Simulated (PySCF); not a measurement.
The cost of calculations on C2H3CuF

C2H3CuF has 7 atoms, and is taken here with a charge of +1 and with spin multiplicity 1. A run at the ωB97X-D3(BJ)/def2-TZVP level (156 basis functions) took 5.1 s in PySCF, on 1 thread of an Arm Neoverse V2.

Neighbour distances: Cu–F 1.98 Å, C–F 1.41 Å, C–C 1.31 Å, C–H 1.09 Å. Single points, computed with PySCF 2.14.0 (with in-house routines). Settings: density fitting. Hardware for each run: 1 thread of an Arm Neoverse V2.

Method        Basis                      Energy (hartree)  HOMO–LUMO gap (eV)  Wall time
M06-L         def2-SV(P) (72 functions)  −1817.60222       2.60                5.4 s
ωB97X-D3(BJ)  def2-TZVP (156 functions)  −1818.15080       8.78                5.1 s

No cost ratio is given, since the runs differ in settings.

Times are wall-clock times, each measured once on a host shared with other jobs, which makes it rough. Results belong to these settings; their convergence is not shown here.
